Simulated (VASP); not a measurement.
# MgGa: results and run times by method

The system is a crystal of composition MgGa. A run at the r²SCAN level (2 atoms, 6×6×4 k mesh) took 41 s in VASP, with 1 MPI rank on an Intel Xeon 6975P-C (Granite Rapids). Every run below took under a minute.

Cell: 2 atoms, space group P4/mmm, edges of 3.031, 3.031 and 3.988 Å, angles of 90°, 18.31 Å³ per atom. Single points with forces and stress, run with VASP 6.6.1. Settings: no spin polarisation.

| Method | Basis | k mesh | Gap (eV) | Pressure (GPa) | Wall time | Hardware |
| --- | --- | --- | --- | --- | --- | --- |
| LDA | PAW (Ga_d, Mg), 600 eV | 6×6×4 | none | −2.8 | 9.5 s | 1 MPI rank, Intel Xeon Platinum 8375C (Ice Lake) |
| PBE-D3(BJ) | PAW (Ga_d, Mg), 600 eV | 3×3×2 | none | 1.7 | 3.0 s | 1 MPI rank, Intel Xeon Platinum 8488C (Sapphire Rapids) |
| r²SCAN | PAW (Ga_d, Mg), 660 eV | 6×6×4 | none | −0.2 | 41 s | 1 MPI rank, Intel Xeon 6975P-C (Granite Rapids) |

No ratio to PBE-D3(BJ) is drawn for r²SCAN, since the runs differ in hardware and settings. The time of r²SCAN includes a first step with PBE, which took 7.6 s.

Each step of the r²SCAN run was launched with `mpirun -np 1 vasp_std > vasp.out`.

Times are wall-clock times, each measured once on a shared host, where other jobs can slow it. The 3×3×2 mesh is coarse, and a denser one would cost more. The results hold for the settings shown, and need not be converged.
